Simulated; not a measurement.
# What PBEsol and HSE06 cost for CsPbCl3

The system is a crystal of composition CsPbCl3. A run at the HSE06 level (20 atoms, 2×2×2 k mesh) took 91 s, on 8 threads of an Intel Xeon Platinum 8559C (Emerald Rapids).

Cell: 20 atoms, space group Pnma, edges of 8.001, 11.131 and 7.714 Å, angles of 90°, 34.35 Å³ per atom. Single points, run with an electronic-structure code. Settings: no spin polarisation. Hardware for each run: 8 threads of an Intel Xeon Platinum 8559C (Emerald Rapids).
- PBEsol (plane waves to 420 eV with PAW; 2×2×2 mesh): 3.6 s; gap 2.25 eV
- r²SCAN (plane waves to 500 eV with PAW; 4×2×4 mesh; also fields on a grid): 15 s; gap 2.75 eV
- HSE06 (plane waves to 420 eV with PAW; 2×2×2 mesh; also fields on a grid): 91 s; gap 3.11 eV

No ratio to PBEsol is drawn for r²SCAN or HSE06, since the runs differ in settings. The gap is 0.86 eV wider with HSE06 than with PBEsol.

The HSE06 run was launched with `dft run input.yaml --threads 8 --pin off --max-ram 40960MiB --backend cpu --events-out ev --progress --plain --runs-dir out`.

Times are wall-clock times, each measured once on a shared host, where other jobs can slow it. The times of the program are those of a development build of December 2026. Gaps are read on the k mesh, which can miss the band edges. The results hold for the settings shown, and need not be converged.
